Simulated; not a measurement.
How long does RPA@HF take for B4P5H16?

B4P5H16 has 25 atoms, and is taken here with a charge of +1 and with spin multiplicity 1. A run at the RPA@HF/6-31++G** level (278 basis functions) finished in 10 s, on 4 threads of an Intel Xeon Platinum 8259CL (Cascade Lake). Every run below took under a minute.

Neighbour distances: B–P 1.94 to 1.96 Å, P–H 1.41 to 1.42 Å, B–H 1.21 Å. Single points, computed with an electronic-structure code. Settings: no search from other starts. Each run used 4 threads of an Intel Xeon Platinum 8259CL (Cascade Lake).

Method        Basis                      Energy (hartree)  Correlation energy (hartree)  HOMO–LUMO gap (eV)  Wall time  Notes
PBE-D4        def2-TZVP (405 functions)  −1814.80004       –                             5.22                9.0 s      started from an earlier run
r²SCAN-D4     def2-TZVP (405 functions)  −1815.56267       –                             5.68                15 s       started from an earlier run
HF            6-31G (133 functions)      −1811.18759       –                             13.96               2.1 s
CAM-B3LYP-D4  def2-TZVP (405 functions)  −1815.72179       –                             9.66                22 s       started from an earlier run
PBE0-D4       def2-TZVP (405 functions)  −1814.99624       –                             7.23                31 s       started from an earlier run; also forces
ωB97X-V       def2-TZVP (405 functions)  −1815.47956       –                             11.57               36 s       started from an earlier run
MP2           def2-SVP (226 functions)   −1812.02602       −1.03068                      –                   6.0 s      29 frozen orbitals; started from an earlier run
RPA@HF        6-31++G** (278 functions)  −1812.78510       −1.26549                      –                   10 s       29 frozen orbitals

No ratio to PBE-D4/def2-TZVP is drawn for the higher levels, because of different settings or a start from an earlier run.

The RPA@HF/6-31++G** run was launched with:
    dft run in.yaml --threads 4 --pin off --events-out ev --progress --plain --max-ram 6963MiB

Times are wall-clock times, each measured once on a shared host, where other jobs can slow it. The program was a development build of December 2026, and later builds may differ in speed. The results hold for the settings shown, and need not be converged.
